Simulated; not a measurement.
# Timings for C2H7GaO3: HF and r²SCAN

C2H7GaO3 has 13 atoms, and is taken here as neutral and with spin multiplicity 1. A run at the r²SCAN-D4/def2-SVP level (137 basis functions) took 3.6 s, on 2 threads of an Arm Neoverse V2. Every run below took under ten seconds.

Neighbour distances include: Ga–O 1.77 Å, C–O 1.41 Å, C–C 1.53 Å, O–H 0.95 to 0.97 Å. No bond of normal length joins C2H6O2 and GaHO, which come within 2.45 Å. Single points, computed with an electronic-structure code. Hardware for each run: 2 threads of an Arm Neoverse V2.

| Method | Basis | Energy (hartree) | HOMO–LUMO gap (eV) | Wall time | Notes |
| --- | --- | --- | --- | --- | --- |
| r²SCAN-D4 | def2-SVP (137 functions) | −2230.31503 | 4.86 | 3.6 s | no search from other starts |
| HF | STO-3G (50 functions) | −2201.21700 | – | 1.4 s |  |

No cost ratio is given, since the runs differ in settings.

The r²SCAN-D4/def2-SVP run was launched with `dft run input.yaml --threads 2 --pin off --max-ram 6090MiB --events-out events.jsonl --progress --plain --runs-dir runs`.

Times are wall-clock times, each measured once on a shared host, where other jobs can slow it. The program was a development build of December 2026, and later builds may differ in speed. Unless noted, its times include a search for a lower state from other starts. Results belong to these settings; their convergence is not shown here.
